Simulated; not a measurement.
The cost of calculations on CH8ClNSi2

CH8ClNSi2 (SMILES NC[SiH2][SiH2]Cl) has 13 atoms, and is taken here as neutral and with spin multiplicity 1. A run at the CCSD(T)/def2-TZVPP level (300 basis functions) needed 2.8 min, on 4 threads of an Intel Xeon at 2.6 GHz. Every run below took under five minutes.

Neighbour distances include: Si–Cl 2.07 Å, Si–Si 2.34 Å, Si–C 1.89 Å, C–N 1.46 Å. Single points, computed with an electronic-structure code. Each run used 4 threads of an Intel Xeon at 2.6 GHz.

Method     Basis                       Energy (hartree)  Correlation energy (hartree)  HOMO–LUMO gap (eV)  Dipole (D)  Wall time  Notes
PBE-D4     def2-TZVPP (300 functions)  −1136.35851       –                             4.30                1.23        3.0 s      also forces
r²SCAN-D4  def2-TZVPP (300 functions)  −1136.82841       –                             4.89                1.21        4.8 s      also forces
PBE0-D4    def2-TZVPP (300 functions)  −1136.46702       –                             6.61                –           3.6 s
ωB97M-V    def2-TZVPP (300 functions)  −1136.84498       –                             10.77               1.14        12 s       also forces
ωB97X-V    def2-TZVPP (300 functions)  −1136.78148       –                             11.14               –           8.5 s
B2PLYP     def2-TZVPP (300 functions)  −1136.50762       –                             –                   –           6.0 s      17 frozen orbitals
MP2        def2-QZVPP (564 functions)  −1135.38246       −0.89253                      –                   –           28 s       17 frozen orbitals
CCSD(T)    def2-TZVPP (300 functions)  −1135.38738       −0.93290                      –                   –           2.8 min    17 frozen orbitals

On like hardware and at like settings, r²SCAN-D4/def2-TZVPP took about 1.6 times as long as PBE-D4/def2-TZVPP, and ωB97M-V/def2-TZVPP about 4.0 times. No ratio to PBE-D4/def2-TZVPP is drawn for the other higher levels, since the runs differ in settings.

The CCSD(T)/def2-TZVPP run was launched with:
    dft run in.yaml --threads 4 --pin off --events-out ev --progress --plain --max-ram 10444MiB

Times are wall-clock times, each measured once on a host shared with other jobs, which makes it rough. The times of the program are those of a development build of December 2026. Unless noted, its times include a search for a lower state from other starts. Results belong to these settings; their convergence is not shown here.
